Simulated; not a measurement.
# Timings for CH5BrOSi2: BLYP, CCSD(T) and more

CH5BrOSi2 (SMILES OC1(Br)[SiH2][SiH2]1) has 10 atoms, and is taken here as neutral and with spin multiplicity 1. A run at the CCSD(T)/def2-TZVPP level (264 basis functions) took 5.2 min, on 4 threads of an Arm Neoverse V2.

Neighbour distances include: C–Br 2.01 Å, Si–Si 2.27 Å, Si–C 1.91 to 1.92 Å, C–O 1.36 Å. Single points, computed with an electronic-structure code. Hardware for each run: 4 threads of an Arm Neoverse V2.

| Method | Basis | Energy (hartree) | Correlation energy (hartree) | HOMO–LUMO gap (eV) | Dipole (D) | Wall time | Notes |
| --- | --- | --- | --- | --- | --- | --- | --- |
| BLYP-D4 | def2-TZVPP (264 functions) | −3269.49297 | – | 3.89 | – | 2.8 s |  |
| revPBE-D4 | def2-TZVPP (264 functions) | −3269.14040 | – | 3.88 | – | 2.9 s |  |
| B97M-V | def2-TZVPP (264 functions) | −3268.85283 | – | 4.36 | – | 13 s |  |
| r²SCAN-D4 | def2-TZVPP (264 functions) | −3269.36135 | – | 4.26 | 1.90 | 7.0 s | also forces |
| HSE06-D4 | def2-TZVPP (264 functions) | −3268.81177 | – | 5.17 | – | 5.5 s |  |
| PBE0-D4 | def2-TZVPP (264 functions) | −3268.82646 | – | 5.94 | – | 4.8 s |  |
| r²SCANh-D4 | def2-TZVPP (264 functions) | −3269.34970 | – | 5.03 | – | 7.5 s |  |
| PBE-QIDH | def2-TZVPP (264 functions) | −3268.31646 | – | – | – | 8.5 s | 21 frozen orbitals |
| MP2 | def2-QZVPP (493 functions) | −3267.27997 | −1.29273 | – | – | 34 s | 21 frozen orbitals |
| RPA@PBE | def2-TZVPP (264 functions) | −3267.34606 | −1.50731 | – | – | 7.0 s | 21 frozen orbitals |
| CCSD(T) | def2-TZVPP (264 functions) | −3266.92235 | −1.00724 | – | – | 5.2 min | 21 frozen orbitals |

With matching settings and hardware, PBE-QIDH/def2-TZVPP took about 3.0 times as long as BLYP-D4/def2-TZVPP, RPA@PBE/def2-TZVPP about 2.5 times and CCSD(T)/def2-TZVPP about 110 times. No ratio to BLYP-D4/def2-TZVPP is drawn for r²SCAN-D4/def2-TZVPP or MP2/def2-QZVPP, since the runs differ in settings.

The CCSD(T)/def2-TZVPP run was launched with `dft run in.yaml --threads 4 --pin off --events-out ev --progress --plain --max-ram 10444MiB`.

Each time is the wall time of a single run on a host shared with other jobs, which makes it rough. The program was a development build of December 2026, and later builds may differ in speed. Unless noted, its times include a search for a lower state from other starts. Results belong to these settings; their convergence is not shown here.
